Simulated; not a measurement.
# C2H4BFO2 at 8 levels of theory: results, times and hardware

C2H4BFO2 (SMILES OC1COB1F) has 10 atoms, and is taken here as neutral and with spin multiplicity 1. A run at the CCSD(T)/def2-TZVPP level (242 basis functions) finished in 43 s, on 4 threads of an Intel Xeon 6975P-C (Granite Rapids).

Neighbour distances include: C–O 1.40 to 1.46 Å, B–F 1.31 Å, B–O 1.36 Å, C–C 1.54 Å. Single points, computed with an electronic-structure code. Each run used 4 threads of an Intel Xeon 6975P-C (Granite Rapids).

| Method | Basis | Energy (hartree) | Correlation energy (hartree) | HOMO–LUMO gap (eV) | Dipole (D) | Wall time | Notes |
| --- | --- | --- | --- | --- | --- | --- | --- |
| PBE-D4 | def2-TZVPP (242 functions) | −353.59122 | – | 5.54 | 3.26 | 1.4 s | also forces |
| r²SCAN-D4 | def2-TZVPP (242 functions) | −353.80208 | – | 6.31 | 3.35 | 2.4 s | also forces |
| B3LYP-D4 | def2-TZVPP (242 functions) | −353.99394 | – | 7.61 | 3.43 | 2.1 s | also forces |
| PBE0-D4 | def2-TZVPP (242 functions) | −353.60243 | – | 8.16 | – | 1.6 s |  |
| ωB97X-V | def2-TZVPP (242 functions) | −353.86813 | – | 12.76 | – | 3.4 s |  |
| B2PLYP | def2-TZVPP (242 functions) | −353.73603 | – | – | – | 2.7 s | 6 frozen orbitals |
| MP2 | def2-QZVPP (462 functions) | −353.37843 | −1.22874 | – | – | 14 s | 6 frozen orbitals |
| CCSD(T) | def2-TZVPP (242 functions) | −353.33748 | −1.20389 | – | – | 43 s | 6 frozen orbitals |

On like hardware and at like settings, r²SCAN-D4/def2-TZVPP took about 1.7 times as long as PBE-D4/def2-TZVPP, and B3LYP-D4/def2-TZVPP about 1.6 times. No ratio to PBE-D4/def2-TZVPP is drawn for the other higher levels, since the runs differ in settings.

The CCSD(T)/def2-TZVPP run was launched with `dft run in.yaml --threads 4 --pin off --events-out ev --progress --plain --max-ram 10444MiB`.

Each time is the wall time of a single run on a host shared with other jobs, which makes it rough. The times of the program are those of a development build of December 2026. Unless noted, its times include a search for a lower state from other starts. Results belong to these settings; their convergence is not shown here.
